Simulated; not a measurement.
# C2H11FGeSi2 at 3 levels of theory: results, times and hardware

C2H11FGeSi2 (SMILES [F][GeH2][CH2][SiH2]C[SiH3]) has 17 atoms, and is taken here as neutral and with spin multiplicity 1. A run at the CCSD(T)/def2-SVP level (165 basis functions) took 59 s, on 4 threads of an Arm Neoverse V1. Every run below took under five minutes.

Neighbour distances include: Ge–F 1.76 Å, Ge–C 1.94 Å, Si–C 1.88 to 1.89 Å, Ge–H 1.54 Å. Single points, computed with an electronic-structure code. Each run used 4 threads of an Arm Neoverse V1.
- MP2 (def2-TZVPP, 379 functions; 22 frozen orbitals): 14 s; energy −2836.08551 hartree, correlation energy −1.11981 hartree
- CCSD(T) (def2-SVP, 165 functions; 22 frozen orbitals): 59 s; energy −2835.28724 hartree, correlation energy −1.00761 hartree

No ratio is drawn from the two times, since the runs differ in settings.

Another geometry was used too. Neighbour distances include: Ge–F 1.76 Å, Ge–C 1.96 Å, Si–C 1.90 Å, Ge–H 1.51 Å. Single point, computed with an electronic-structure code. Settings: def2-SVP (165 functions); no search from other starts. r²SCAN-D4 took 2.8 s on 4 threads of an Arm Neoverse V1. Result: energy −2837.97054 hartree.

The CCSD(T)/def2-SVP run was launched with `dft run input.yaml --threads 4 --pin off --max-ram 7830MiB --events-out events.jsonl --progress --plain --runs-dir runs`.

Each time is the wall time of a single run on a shared host, where other jobs can slow it. The times of the program are those of a development build of December 2026. Unless noted, its times include a search for a lower state from other starts. The results hold for the settings shown, and need not be converged.
